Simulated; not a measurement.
# The cost of calculations on Si48C47P

The system is a supercell of composition Si48C47P with a charge of +2 per cell. A run at the HSE06 level (96 atoms, 1×1×1 shifted k mesh) took 72 s, on one NVIDIA H100 GPU and 4 threads of an AMD EPYC 7R13 (Zen 3). Every run below took under five minutes.

Cell: 96 atoms, edges of 9.234, 10.663 and 10.076 Å, angles of 90°, 10.33 Å³ per atom. Single points with forces, populations and analysis of states, run with an electronic-structure code. Settings: a 1×1×1 shifted k mesh; spin-polarised; symmetry off. Each one ran with one NVIDIA H100 GPU and 4 threads of an AMD EPYC 7R13 (Zen 3).

| Method | Basis | Gap (eV) | Largest force (eV/Å) | Net moment (μB) | Wall time |
| --- | --- | --- | --- | --- | --- |
| r²SCAN | PAW, 500 eV | 0.08 | 0.171 | 0.97 | 11 s |
| HSE06 | PAW, 420 eV | – | 0.072 | – | 72 s |

No cost ratio is given, since the runs differ in settings. At one k point in this cell, the results of HSE06 may be off.

The HSE06 run was launched with `dft run in.yaml --threads 4 --pin off --max-ram 42750MiB --runs-dir r --events-out ev --progress --plain --backend cuda --devices 0, --max-vram 37GiB`.

Each time is the wall time of a single run on a host shared with other jobs, which makes it rough. Other jobs may have used the GPU too. The times of the program are those of a development build of December 2026. With spin, its times can include a search for a lower state. Gaps lie between the cell's highest filled and lowest empty level on the k mesh. Results belong to these settings; their convergence is not shown here.
